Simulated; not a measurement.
# Timings for YbMn2Sb2: PBE, HSE06 and more

The system is a crystal of composition YbMn2Sb2. A run at the HSE06 level (5 atoms, 6×6×4 k mesh) finished in 3.0 min, on 4 threads of an AMD EPYC 9R45 (Zen 5), building on an earlier run. Every run below took under five minutes.

Cell: 5 atoms, space group P-3m1, edges of 4.455, 4.455 and 7.413 Å, angles of 90°, 90° and 120°, 25.49 Å³ per atom. Single points with forces, stress and populations, computed with an electronic-structure code. Settings: plane waves to 420 eV with PAW; a 6×6×4 k mesh. Each run used 4 threads of an AMD EPYC 9R45 (Zen 5).
- PBE+U (U = 6 eV on Yb; no spin polarisation): 2.2 s; no gap, pressure −9.7 GPa, largest force 1.450 eV/Å
- HSE06 (spin-polarised; started from an earlier run; also fields on a grid): 3.0 min; gap 0.63 eV, pressure 3.9 GPa, largest force 0.667 eV/Å

No ratio is drawn from the two times, since the runs differ in settings. The forces show that the atoms are well away from equilibrium.

Starting cell: 5 atoms, space group P-3m1, edges of 4.533, 4.533 and 7.375 Å, angles of 90°, 90° and 120°, 26.24 Å³ per atom. Relaxation of cell and atoms, run with an electronic-structure code. Further output: populations. Settings: plane waves to 500 eV with PAW; a 10×10×6 k mesh; spin-polarised; started from an earlier run. r²SCAN took 2.2 min on 8 threads of an AMD EPYC 7R13 (Zen 3). Result: relaxed volume 25.61 Å³/atom, no gap.

The HSE06 run was launched with `dft run input.yaml --threads 4 --pin off --max-ram 7168MiB --backend cpu --events-out ev --progress --plain --runs-dir out`.

Times are wall-clock times, each measured once on a shared host, where other jobs can slow it. The program was a development build of December 2026, and later builds may differ in speed. With spin, its times can include a search for a lower state. Gaps are read on the k mesh, which can miss the band edges. The results hold for the settings shown, and need not be converged.
